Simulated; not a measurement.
# The cost of calculations on C4H2F

C4H2F (SMILES C#CC=[C+]F) has 7 atoms, and is taken here with a charge of +1 and with spin multiplicity 1. A run at the r²SCAN-D4/def2-SVP level (80 basis functions) finished in 2.9 s, on 1 thread of an Intel Xeon at 2.5 GHz (Skylake/Cascade Lake). Every run below took under ten seconds.

Neighbour distances: C–F 1.23 Å, C–C 1.20 to 1.41 Å, C–H 1.06 to 1.11 Å. Single points, run with an electronic-structure code. Hardware for each run: 1 thread of an Intel Xeon at 2.5 GHz (Skylake/Cascade Lake).

| Method | Basis | Energy (hartree) | Wall time | Notes |
| --- | --- | --- | --- | --- |
| r²SCAN-D4 | def2-SVP (80 functions) | −252.61822 | 2.9 s | no search from other starts |
| HF | STO-3G (27 functions) | −248.35271 | 0.35 s |  |

No cost ratio is given, since the runs differ in settings.

The r²SCAN-D4/def2-SVP run was launched with `dft run input.yaml --threads 1 --pin off --max-ram 2610MiB --events-out events.jsonl --progress --plain --runs-dir runs`.

Times are wall-clock times, each measured once on a shared host, where other jobs can slow it. The times of the program are those of a development build of December 2026. Unless noted, its times include a search for a lower state from other starts. Results belong to these settings; their convergence is not shown here.
